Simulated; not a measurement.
# What HF and r²SCAN cost for C5H7FN2Si

C5H7FN2Si (SMILES FC=Cc1cn([SiH3])cn1) has 16 atoms, and is taken here as neutral and with spin multiplicity 1. A run at the r²SCAN-D4/def2-SVP level (165 basis functions) took 2.5 s, on 4 threads of an Arm Neoverse V1. Every run below took under ten seconds.

Neighbour distances include: Si–N 1.75 Å, C–F 1.34 Å, C–N 1.29 to 1.37 Å, C–C 1.33 to 1.44 Å. Single points, computed with an electronic-structure code. Each one ran with 4 threads of an Arm Neoverse V1.

| Method | Basis | Energy (hartree) | Wall time | Notes |
| --- | --- | --- | --- | --- |
| r²SCAN-D4 | def2-SVP (165 functions) | −692.93226 | 2.5 s | no search from other starts |
| HF | STO-3G (56 functions) | −682.19684 | 0.28 s |  |

No cost ratio is given, since the runs differ in settings.

The r²SCAN-D4/def2-SVP run was launched with `dft run input.yaml --threads 4 --pin off --max-ram 7830MiB --events-out events.jsonl --progress --plain --runs-dir runs`.

Times are wall-clock times, each measured once on a host shared with other jobs, which makes it rough. The program was a development build of December 2026, and later builds may differ in speed. Unless noted, its times include a search for a lower state from other starts. Results belong to these settings; their convergence is not shown here.
